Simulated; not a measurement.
The cost of calculations on Hf33O63

The system is a supercell of composition Hf33O63 with a charge of +3 per cell. A run at the HSE06 level (96 atoms, 1×1×1 shifted k mesh) took 2.9 min, on one NVIDIA GB300 GPU and 8 threads of an Arm Neoverse V2. Every run below took under five minutes.

Cell: 96 atoms, edges of 10.192, 10.353 and 10.541 Å, angles of 90°, 99.6° and 90°, 11.42 Å³ per atom. Single points with forces, populations and analysis of states, computed with an electronic-structure code. Settings: a 1×1×1 shifted k mesh; spin-polarised; symmetry off.

Method  Basis        Gap (eV)  Largest force (eV/Å)  Net moment (μB)  Wall time  Hardware
PBE     PAW, 420 eV  0.67      0.316                 1.00             21 s       1 × NVIDIA H100 + 4 threads, AMD EPYC 7R13 (Zen 3)
r²SCAN  PAW, 500 eV  1.12      0.280                 1.00             29 s       1 × NVIDIA H100 + 4 threads, AMD EPYC 7R13 (Zen 3)
HSE06   PAW, 420 eV  1.69      0.242                 1.00             2.9 min    1 × NVIDIA GB300 + 8 threads, Arm Neoverse V2

No ratio to PBE is drawn for r²SCAN or HSE06, since the runs differ in hardware or settings. The gap is 1.02 eV wider with HSE06 than with PBE.

The HSE06 run was launched with:
    dft run in.yaml --threads 8 --pin off --max-ram 118750MiB --runs-dir r --events-out ev --progress --plain --backend cuda --devices 0,

Times are wall-clock times, each measured once on a shared host, where other jobs can slow it. Other jobs may have used the GPU too. The program was a development build of December 2026, and later builds may differ in speed. With spin, its times can include a search for a lower state. Gaps lie between the cell's highest filled and lowest empty level on the k mesh. The results hold for the settings shown, and need not be converged.
